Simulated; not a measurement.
# AlBSiH3OF: results and run times by method

AlBSiH3OF has 8 atoms, and is taken here as neutral and with spin multiplicity 1. A run at the CCSD(T)/def2-SVP level (93 basis functions) took 7.8 s, on 1 thread of an Arm Neoverse V1.

Neighbour distances include: Al–Si 2.48 Å, Al–F 1.66 Å, Si–O 1.64 Å, Al–O 1.82 Å. Single points, run with an electronic-structure code. Each run used 1 thread of an Arm Neoverse V1.

| Method | Basis | Energy (hartree) | Correlation energy (hartree) | Wall time | Notes |
| --- | --- | --- | --- | --- | --- |
| MP2 | def2-TZVPP (219 functions) | −732.57726 | −0.79139 | 7.8 s | 13 frozen orbitals |
| CCSD(T) | def2-SVP (93 functions) | −732.00823 | −0.66872 | 7.8 s | 13 frozen orbitals |

No cost ratio is given, since the runs differ in settings.

Another geometry was used too. Neighbour distances include: Al–Si 2.56 Å, Al–F 1.66 Å, Si–O 1.60 Å, Al–O 1.84 Å. Single point, run with an electronic-structure code. Settings: def2-SVP (93 functions); no search from other starts. r²SCAN-D4 took 3.3 s on 1 thread of an Arm Neoverse V1. Result: energy −733.26923 hartree, HOMO–LUMO gap 3.30 eV.

The CCSD(T)/def2-SVP run was launched with `dft run input.yaml --threads 1 --pin off --max-ram 2610MiB --events-out events.jsonl --progress --plain --runs-dir runs`.

Each time is the wall time of a single run on a shared host, where other jobs can slow it. The program was a development build of December 2026, and later builds may differ in speed. Unless noted, its times include a search for a lower state from other starts. The results hold for the settings shown, and need not be converged.
